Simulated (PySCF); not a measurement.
# C5H10OS at 2 levels of theory: results, times and hardware

C5H10OS (SMILES C=CCCS(C)=O) has 17 atoms, and is taken here as neutral and with spin multiplicity 1. An NMR calculation at the PBE0/pcseg-1 level (152 basis functions) finished in 16 s in PySCF, on 1 thread of an Arm Neoverse V2.

Neighbour distances: S–O 1.46 Å, C–S 1.85 to 1.86 Å, C–C 1.32 to 1.52 Å, C–H 1.08 to 1.09 Å. NMR calculations, computed with PySCF 2.14.0 (with in-house routines). Settings: density fitting. Each one ran with 1 thread of an Arm Neoverse V2.
- PW91 (pcSseg-1, 176 functions; also field gradients and a triplet excitation): 35 s; mean C shielding 98.1 ppm, mean H shielding 28.21 ppm, HOMO–LUMO gap 4.47 eV
- PBE0 (pcseg-1, 152 functions): 16 s; mean C shielding 114.3 ppm, mean H shielding 28.41 ppm, HOMO–LUMO gap 6.85 eV

No cost ratio is given, since the runs differ in settings.

Times are wall-clock times, each measured once on a shared host, where other jobs can slow it. The results hold for the settings shown, and need not be converged.
